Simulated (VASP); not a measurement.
# What PBE and r²SCAN cost for ZnGe3

The system is a crystal of composition ZnGe3. A relaxation of cell and atoms at the r²SCAN level (4 atoms, 5×5×5 k mesh) finished in 7.0 min in VASP, with 1 MPI rank on an AMD EPYC (Zen 3).

Starting cell: 4 atoms, space group Pm-3m, edges of 4.222 Å, angles of 90°, 18.82 Å³ per atom. Relaxations of cell and atoms, computed with VASP 6.6.1. Settings: a 5×5×5 k mesh; no spin polarisation. Each run used 1 MPI rank on an AMD EPYC (Zen 3).

| Method | Basis | Relaxed volume (Å³/atom) | Gap (eV) | Wall time |
| --- | --- | --- | --- | --- |
| PBE-D4 | PAW (Ge_d, Zn), 500 eV | 17.87 | none | 58 s |
| r²SCAN | PAW (Ge_d, Zn), 550 eV | 17.99 | none | 7.0 min |

No cost ratio is given, since the runs differ in settings. The time of r²SCAN includes a first relaxation with PBE, which took 3.0 min.

Each step of the r²SCAN run was launched with `mpirun -np 1 vasp_std > vasp.out`.

Times are wall-clock times, each measured once on a shared host, where other jobs can slow it. The results hold for the settings shown, and need not be converged.
